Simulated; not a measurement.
# CH3F at 11 levels of theory: results, times and hardware

CH3F has 5 atoms, and is taken here with a charge of −1 and with spin multiplicity 2. A run at the CCSD(T)/def2-TZVPP level (104 basis functions) needed 7.8 s, on 1 thread of an AMD EPYC 9R45 (Zen 5). Every run below took under ten seconds.

Neighbour distances: C–F 1.40 Å, C–H 1.15 Å. Single points, computed with an electronic-structure code. Settings: def2-TZVPP (104 functions); unrestricted. Hardware for each run: 1 thread of an AMD EPYC 9R45 (Zen 5).

| Method | Energy (hartree) | Correlation energy (hartree) | Wall time | Notes |
| --- | --- | --- | --- | --- |
| PBE | −139.53818 | – | 1.5 s |  |
| SVWN5 | −138.67205 | – | 0.82 s |  |
| r²SCAN | −139.61896 | – | 2.6 s |  |
| HF | −138.95096 | – | 0.90 s |  |
| B3LYP | −139.69551 | – | 1.2 s |  |
| PBE0-D4 | −139.53929 | – | 1.1 s |  |
| ωB97M-V | −139.62169 | – | 3.6 s |  |
| B2PLYP | −139.58701 | – | 4.2 s | 2 frozen orbitals |
| MP2 | −139.40309 | −0.45213 | 1.9 s | 2 frozen orbitals |
| RPA@PBE | −139.65616 | −0.72871 | 4.5 s | 2 frozen orbitals |
| CCSD(T) | −139.43509 | −0.48413 | 7.8 s | 2 frozen orbitals |

No ratio to PBE is drawn for the higher levels, because of different settings or searches for a lower state. MP2 gives 93 % of the correlation energy of CCSD(T).

The CCSD(T) run was launched with `dft run job.yaml --threads 1 --pin off --max-ram 3480MiB --events-out events.jsonl --progress --plain --runs-dir runs`.

Each time is the wall time of a single run on a shared host, where other jobs can slow it. The program was a development build of December 2026, and later builds may differ in speed. Unless noted, its times include a search for a lower state from other starts. The results hold for the settings shown, and need not be converged.
